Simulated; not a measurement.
C6H11Al at 3 levels of theory: results, times and hardware

C6H11Al (SMILES [AlH2][C]1=CCCCC1) has 18 atoms, and is taken here as neutral and with spin multiplicity 1. A run at the CCSD(T)/def2-SVP level (157 basis functions) finished in 58 s, on 2 threads of an Intel Xeon at 2.7 GHz.

Neighbour distances: Al–C 1.95 Å, C–C 1.36 to 1.53 Å, Al–H 1.59 Å, C–H 1.10 to 1.11 Å. Single points, run with an electronic-structure code. Hardware for each run: 2 threads of an Intel Xeon at 2.7 GHz.

Method   Basis                       Energy (hartree)  Correlation energy (hartree)  Wall time  Notes
MP2      def2-TZVPP (382 functions)  −476.67931        −1.08280                      25 s       11 frozen orbitals
CCSD(T)  def2-SVP (157 functions)    −476.26610        −1.00259                      58 s       11 frozen orbitals

No ratio is drawn from the two times, since the runs differ in settings.

Another geometry was used too. Neighbour distances: Al–C 1.98 Å, C–C 1.34 to 1.54 Å, Al–H 1.55 Å, C–H 1.09 to 1.10 Å. Single point, run with an electronic-structure code. Settings: def2-SVP (157 functions); no search from other starts. r²SCAN-D4 took 3.3 s on 2 threads of an Intel Xeon at 2.7 GHz. Result: energy −477.23098 hartree, HOMO–LUMO gap 4.51 eV.

The CCSD(T)/def2-SVP run was launched with:
    dft run input.yaml --threads 2 --pin off --max-ram 5220MiB --events-out events.jsonl --progress --plain --runs-dir runs

Each time is the wall time of a single run on a host shared with other jobs, which makes it rough. The times of the program are those of a development build of December 2026. Unless noted, its times include a search for a lower state from other starts. The results hold for the settings shown, and need not be converged.
